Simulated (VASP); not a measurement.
Timings for Mo: PBEsol and r²SCAN

The system is a crystal of composition Mo. A relaxation of cell and atoms at the r²SCAN level (2 atoms, 6×6×6 k mesh) took 22 min in VASP, with 1 MPI rank on an AMD EPYC 9R45 (Zen 5).

Starting cell: 2 atoms, space group R-3m, edges of 3.778 Å, angles of 54.5°, 16.61 Å³ per atom. Relaxations of cell and atoms, computed with VASP 6.6.1. Settings: plane waves to 600 eV with PAW (Mo_sv); a 6×6×6 k mesh; no spin polarisation.

Method  Relaxed volume (Å³/atom)  Gap (eV)  Wall time  Hardware
PBEsol  15.69                     none      1.9 min    1 MPI rank, Intel Xeon 6975P-C (Granite Rapids)
r²SCAN  16.04                     none      22 min     1 MPI rank, AMD EPYC 9R45 (Zen 5)

No ratio is drawn from the two times, since the runs differ in hardware and settings. The cell relaxes to 16.04 Å³ per atom with r²SCAN, against 15.69 with PBEsol. The time of r²SCAN includes a first step with PBE, which took 9.7 s.

Each step of the r²SCAN run was launched with:
    mpirun -np 1 vasp_std > vasp.out

Each time is the wall time of a single run on a host shared with other jobs, which makes it rough. The results hold for the settings shown, and need not be converged.
